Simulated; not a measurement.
# Timings for CuB31P32: PBEsol and HSE06

The system is a supercell of composition CuB31P32 with a charge of −2 per cell. A run at the HSE06 level (64 atoms, 1×1×1 shifted k mesh) needed 1.9 min, on 7 threads of an Arm Neoverse V2. Every run below took under five minutes.

Cell: 64 atoms, edges of 9.040 Å, angles of 90°, 11.54 Å³ per atom. Single point with forces, populations and analysis of states, computed with an electronic-structure code. Settings: plane waves to 420 eV with PAW; a 1×1×1 shifted k mesh; no spin polarisation; symmetry off. HSE06 took 1.9 min on 7 threads of an Arm Neoverse V2. Result: largest force 0.130 eV/Å.

At one k point in this cell, the results of HSE06 may be off.

Starting cell: 64 atoms, edges of 9.040 Å, angles of 90°, 11.54 Å³ per atom. Its atoms' positions may differ from those above. Relaxation of the atoms, computed with an electronic-structure code. Further output: populations. Settings: plane waves to 420 eV with PAW; a 1×1×1 shifted k mesh; no spin polarisation; symmetry off. PBEsol took 20 s on 7 threads of an Arm Neoverse V2. Result: gap 1.05 eV.

The HSE06 run was launched with `dft run in.yaml --threads 7 --pin off --max-ram 13300MiB --runs-dir r --events-out ev --progress --plain`.

Each time is the wall time of a single run on a host shared with other jobs, which makes it rough. The times of the program are those of a development build of December 2026. Gaps lie between the cell's highest filled and lowest empty level on the k mesh. Results belong to these settings; their convergence is not shown here.
